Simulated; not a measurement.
# How long does CCSD(T) take for C3H4SSi?

C3H4SSi has 9 atoms, and is taken here with a charge of +1 and with spin multiplicity 2. A run at the CCSD(T)/cc-pVDZ level (98 basis functions) took 1.9 min, on 1 thread of an Arm Neoverse V2.

Neighbour distances include: Si–S 2.08 Å, C–S 1.87 Å, Si–C 1.81 to 1.84 Å, C–C 1.21 Å. Single points, run with an electronic-structure code. Settings: cc-pVDZ (98 functions); unrestricted. Each one ran with 1 thread of an Arm Neoverse V2.

| Method | Energy (hartree) | Correlation energy (hartree) | Wall time | Notes |
| --- | --- | --- | --- | --- |
| BLYP | −803.96183 | – | 17 s |  |
| PBE | −803.54257 | – | 17 s |  |
| r²SCAN | −803.89179 | – | 37 s |  |
| HF | −802.04505 | – | 12 s |  |
| B3LYP | −804.04788 | – | 28 s |  |
| PBE0 | −803.61049 | – | 26 s |  |
| ωB97M-V | −803.92098 | – | 4.1 min |  |
| B2PLYP | −803.62216 | – | 31 s | 13 frozen orbitals |
| MP2 | −802.61796 | −0.57291 | 12 s | 13 frozen orbitals |
| CCSD(T) | −802.69286 | −0.64781 | 1.9 min | 13 frozen orbitals |

No ratio to PBE is drawn for the higher levels, because of different settings or searches for a lower state. MP2 gives 88 % of the correlation energy of CCSD(T).

The CCSD(T) run was launched with `dft run input.yaml --threads 1 --pin off --max-ram 2610MiB --events-out events.jsonl --progress --plain --runs-dir runs`.

Each time is the wall time of a single run on a host shared with other jobs, which makes it rough. The program was a development build of December 2026, and later builds may differ in speed. Unless noted, its times include a search for a lower state from other starts. Results belong to these settings; their convergence is not shown here.
